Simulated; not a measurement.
What PBE and CCSD(T) cost for C3H7NS

C3H7NS (SMILES CN1CSC1) has 12 atoms, and is taken here as neutral and with spin multiplicity 1. A run at the CCSD(T)/def2-TZVPP level (264 basis functions) finished in 3.3 min, on 4 threads of an Arm Neoverse V1. Every run below took under five minutes.

Neighbour distances: C–S 1.83 Å, C–N 1.44 to 1.45 Å, C–H 1.09 to 1.10 Å. Single points, run with an electronic-structure code. Each run used 4 threads of an Arm Neoverse V1.

Method     Basis                       Energy (hartree)  Correlation energy (hartree)  HOMO–LUMO gap (eV)  Dipole (D)  Wall time  Notes
PBE-D4     def2-TZVPP (264 functions)  −571.11959        –                             3.99                1.83        2.9 s      also forces
r²SCAN-D4  def2-TZVPP (264 functions)  −571.37632        –                             4.45                1.93        6.0 s      also forces
PBE0-D4    def2-TZVPP (264 functions)  −571.17136        –                             6.30                –           3.4 s
ωB97M-V    def2-TZVPP (264 functions)  −571.40344        –                             10.60               1.85        12 s       also forces
ωB97X-V    def2-TZVPP (264 functions)  −571.39986        –                             10.92               –           8.0 s
B2PLYP     def2-TZVPP (264 functions)  −571.22342        –                             –                   –           7.0 s      9 frozen orbitals
MP2        def2-QZVPP (508 functions)  −570.66133        −0.95656                      –                   –           30 s       9 frozen orbitals
CCSD(T)    def2-TZVPP (264 functions)  −570.66776        −0.98241                      –                   –           3.3 min    9 frozen orbitals

On like hardware and at like settings, r²SCAN-D4/def2-TZVPP took about 2.1 times as long as PBE-D4/def2-TZVPP, and ωB97M-V/def2-TZVPP about 4.1 times. No ratio to PBE-D4/def2-TZVPP is drawn for the other higher levels, since the runs differ in settings.

The CCSD(T)/def2-TZVPP run was launched with:
    dft run in.yaml --threads 4 --pin off --events-out ev --progress --plain --max-ram 10444MiB

Each time is the wall time of a single run on a shared host, where other jobs can slow it. The program was a development build of December 2026, and later builds may differ in speed. Unless noted, its times include a search for a lower state from other starts. Results belong to these settings; their convergence is not shown here.
